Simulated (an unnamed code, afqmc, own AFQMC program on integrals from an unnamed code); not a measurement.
The cost of calculations on C2H6ClFOSi

C2H6ClFOSi has 12 atoms, and is taken here as neutral and with spin multiplicity 1. A run at the CCSD(T)/def2-TZVPP level (292 basis functions) needed 9.0 s in the unnamed code, on one NVIDIA H100 GPU and 1 thread of an AMD EPYC 7R13 (Zen 3).

Neighbour distances include: Si–Cl 2.05 Å, Si–F 1.61 Å, Si–O 1.63 Å, C–O 1.42 Å. Single points, computed with the unnamed code. Each run used one NVIDIA H100 GPU and 1 thread of an AMD EPYC 7R13 (Zen 3).

Method   Basis                       Energy (hartree)  Correlation energy (hartree)  Wall time  Notes
PBE      def2-TZVP (234 functions)   −1004.25380       –                             4.2 s      unrestricted
r²SCAN   def2-TZVP (234 functions)   −1004.70069       –                             4.6 s      unrestricted
HF       def2-SVP (122 functions)    −1001.69302       –                             1.2 s      unrestricted
B3LYP    def2-TZVP (234 functions)   −1004.92253       –                             3.6 s      unrestricted
PBE0     def2-TZVP (234 functions)   −1004.33438       –                             6.0 s      unrestricted
ωB97M-V  def2-TZVP (234 functions)   −1004.75136       –                             7.5 s      unrestricted
B2PLYP   def2-TZVP (234 functions)   −1004.45397       –                             4.2 s      14 frozen orbitals; unrestricted
MP2      def2-QZVPP (548 functions)  −1003.54177       −1.23314                      6.5 s      14 frozen orbitals
CCSD(T)  def2-TZVPP (292 functions)  −1003.50280       −1.22874                      9.0 s      14 frozen orbitals

No ratio to PBE/def2-TZVP is drawn for the higher levels, because of different settings or searches for a lower state.

The geometry is the same as above. Single point, run with afqmc (an in-house AFQMC program). Settings: def2-SVP (122 functions); 38 correlated electrons; integrals made beforehand. AFQMC/CISD (phaseless, with the CISD trial state; statistical error 0.46 millihartree) result: energy −1002.64806 hartree.

The CCSD(T)/def2-TZVPP run was launched with:
    dft run in.yaml --threads 1 --pin off --events-out ev --progress --plain --max-ram 16896MiB --backend cuda --devices 0, --max-vram 18GiB

Times are wall-clock times, each measured once on a host shared with other jobs, which makes it rough. Other jobs may have used the GPU too. The times of the unnamed code are those of a development build of December 2026. Unless noted, its times include a search for a lower state from other starts. Results belong to these settings; their convergence is not shown here.
